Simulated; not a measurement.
# What LDA and r²SCAN cost for Cu3Al8

The system is a supercell of composition Cu3Al8. A run at the r²SCAN level (11 atoms, 3×3×4 k mesh) took 9.5 s, on 4 threads of an Intel Xeon 6975P-C (Granite Rapids). Every run below took under ten seconds.

Cell: 11 atoms, edges of 6.050, 6.050 and 4.887 Å, angles of 90°, 16.26 Å³ per atom. Single points with forces, run with an electronic-structure code. Settings: a 3×3×4 k mesh; no spin polarisation. Each run used 4 threads of an Intel Xeon 6975P-C (Granite Rapids).
- LDA (plane waves to 420 eV with PAW (an earlier set)): 3.9 s; no gap, largest force 0.112 eV/Å
- PBEsol (plane waves to 420 eV with PAW (an earlier set)): 4.6 s; no gap, largest force 0.070 eV/Å
- r²SCAN (plane waves to 500 eV with PAW (an earlier set)): 9.5 s; no gap, largest force 0.120 eV/Å

No ratio to LDA is drawn for r²SCAN, since the runs differ in settings.

The r²SCAN run was launched with `dft run input.yaml --threads 4 --pin off --max-ram 9420MiB --backend cpu --events-out ev --progress --plain --runs-dir out`.

Each time is the wall time of a single run on a host shared with other jobs, which makes it rough. The program was a development build of December 2026, and later builds may differ in speed. Results belong to these settings; their convergence is not shown here.
